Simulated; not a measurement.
# C2H3FO3S: results and run times by method

C2H3FO3S (SMILES O=S1OCC(F)O1) has 10 atoms, and is taken here as neutral and with spin multiplicity 3, which need not be its ground state. A run at the PBE0/def2-SVPD level (183 basis functions) took 16 s, on 2 threads of an Arm Neoverse V1. Every run below took under a minute.

Neighbour distances include: S–O 1.46 to 1.73 Å, C–F 1.37 Å, C–O 1.39 to 1.42 Å, C–C 1.53 Å. Single point, run with an electronic-structure code. Settings: def2-SVPD (183 functions); unrestricted. PBE0 took 16 s on 2 threads of an Arm Neoverse V1. Result: energy −800.54552 hartree.

Another geometry was used too. Neighbour distances include: S–O 1.42 to 1.71 Å, C–F 1.38 Å, C–O 1.36 to 1.40 Å, C–C 1.55 Å. Single point, computed with an electronic-structure code. Settings: def2-SVP (117 functions); unrestricted; no search from other starts. r²SCAN-D4 took 5.4 s on 2 threads of an Arm Neoverse V1. Result: energy −800.82755 hartree.

The PBE0/def2-SVPD run was launched with `dft run input.yaml --threads 2 --pin off --max-ram 4350MiB --events-out events.jsonl --progress --plain --runs-dir runs`.

Each time is the wall time of a single run on a shared host, where other jobs can slow it. The program was a development build of December 2026, and later builds may differ in speed. Unless noted, its times include a search for a lower state from other starts. The results hold for the settings shown, and need not be converged.
